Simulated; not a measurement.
# GeSi2HF2: results and run times by method

GeSi2HF2 (SMILES [F][Ge]([F])[SiH]=[Si]) has 6 atoms, and is taken here as neutral and with spin multiplicity 2. A run at the r²SCAN-D4/def2-SVP level (101 basis functions) finished in 3.3 s, on 2 threads of an Intel Xeon 6975P-C (Granite Rapids). Every run below took under ten seconds.

Neighbour distances: Ge–Si 2.59 Å, Ge–F 1.91 to 1.93 Å, Si–Si 2.25 Å, Si–H 1.51 Å. Single points, run with an electronic-structure code. Settings: unrestricted. Each run used 2 threads of an Intel Xeon 6975P-C (Granite Rapids).

| Method | Basis | Energy (hartree) | Wall time | Notes |
| --- | --- | --- | --- | --- |
| r²SCAN-D4 | def2-SVP (101 functions) | −2855.47990 | 3.3 s | no search from other starts |
| HF | STO-3G (47 functions) | −2819.42476 | 2.4 s |  |

No ratio is drawn from the two times, since the runs differ in settings.

The r²SCAN-D4/def2-SVP run was launched with `dft run input.yaml --threads 2 --pin off --max-ram 4350MiB --events-out events.jsonl --progress --plain --runs-dir runs`.

Each time is the wall time of a single run on a shared host, where other jobs can slow it. The times of the program are those of a development build of December 2026. Unless noted, its times include a search for a lower state from other starts. Results belong to these settings; their convergence is not shown here.
